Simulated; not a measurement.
How long does r²SCAN take for GaSiH3BrCl?

GaSiH3BrCl has 7 atoms, and is taken here as neutral and with spin multiplicity 1. A run at the r²SCAN-D4/def2-SVP level (115 basis functions) needed 2.0 s, on 2 threads of an Intel Xeon Platinum 8375C (Ice Lake). Every run below took under ten seconds.

Neighbour distances include: Si–Br 2.24 Å, Ga–Cl 2.18 Å, Ga–Si 2.47 Å, Si–Cl 2.65 Å. Single points, run with an electronic-structure code. Each run used 2 threads of an Intel Xeon Platinum 8375C (Ice Lake).

Method     Basis                     Energy (hartree)  HOMO–LUMO gap (eV)  Wall time  Notes
r²SCAN-D4  def2-SVP (115 functions)  −5249.69260       3.22                2.0 s      no search from other starts
HF         STO-3G (57 functions)     −5187.54255       –                   0.54 s

No ratio is drawn from the two times, since the runs differ in settings.

The r²SCAN-D4/def2-SVP run was launched with:
    dft run input.yaml --threads 2 --pin off --max-ram 4350MiB --events-out events.jsonl --progress --plain --runs-dir runs

Times are wall-clock times, each measured once on a host shared with other jobs, which makes it rough. The program was a development build of December 2026, and later builds may differ in speed. Unless noted, its times include a search for a lower state from other starts. The results hold for the settings shown, and need not be converged.
